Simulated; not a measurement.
C7B at 10 levels of theory: results, times and hardware

C7B has 8 atoms, and is taken here as neutral and with spin multiplicity 2. A run at the CCSD(T)/def2-SVP level (112 basis functions) needed 31 s, on 4 threads of an Arm Neoverse V2, building on an earlier run. Every run below took under a minute.

Neighbour distances: C–C 1.29 to 1.36 Å, B–C 1.45 to 1.94 Å. Single points, computed with an electronic-structure code. Settings: unrestricted; no search from other starts. Hardware for each run: 4 threads of an Arm Neoverse V2.

Method        Basis                      Energy (hartree)  Correlation energy (hartree)  Dipole (D)  Wall time  Notes
LDA           def2-TZVP (248 functions)  −288.63207        –                             –           2.1 s      started from an earlier run
PBE-D4        def2-TZVP (248 functions)  −290.98215        –                             –           4.5 s      started from an earlier run
r²SCAN-D4     def2-TZVP (248 functions)  −291.17243        –                             –           8.5 s      started from an earlier run
HF            def2-TZVP (248 functions)  −289.48727        –                             –           11 s       started from an earlier run
B3LYP-D4      6-31G (72 functions)       −291.13685        –                             –           1.4 s
CAM-B3LYP-D4  def2-TZVP (248 functions)  −291.15150        –                             –           8.5 s      started from an earlier run
PBE0-D4       def2-TZVP (248 functions)  −290.97140        –                             0.17        8.0 s      started from an earlier run; also forces
MP2           def2-TZVP (248 functions)  −290.54210        −1.05482                      –           7.0 s      8 frozen orbitals; started from an earlier run
RPA@PBE       def2-TZVP (248 functions)  −291.10864        −1.72028                      –           8.5 s      8 frozen orbitals; started from an earlier run
CCSD(T)       def2-SVP (112 functions)   −290.14982        −0.98988                      –           31 s       8 frozen orbitals; started from an earlier run

No ratio to PBE-D4/def2-TZVP is drawn for the higher levels, because of different settings or a start from an earlier run. ⟨S²⟩ of the unrestricted determinant reaches 1.23, against 0.75 for a pure spin state. The T1 diagnostic reaches 0.047, so coupled cluster is less dependable here than usual.

The CCSD(T)/def2-SVP run was launched with:
    dft run in.yaml --threads 4 --pin off --events-out ev --progress --plain --max-ram 4787MiB

Each time is the wall time of a single run on a host shared with other jobs, which makes it rough. The times of the program are those of a development build of December 2026. The results hold for the settings shown, and need not be converged.
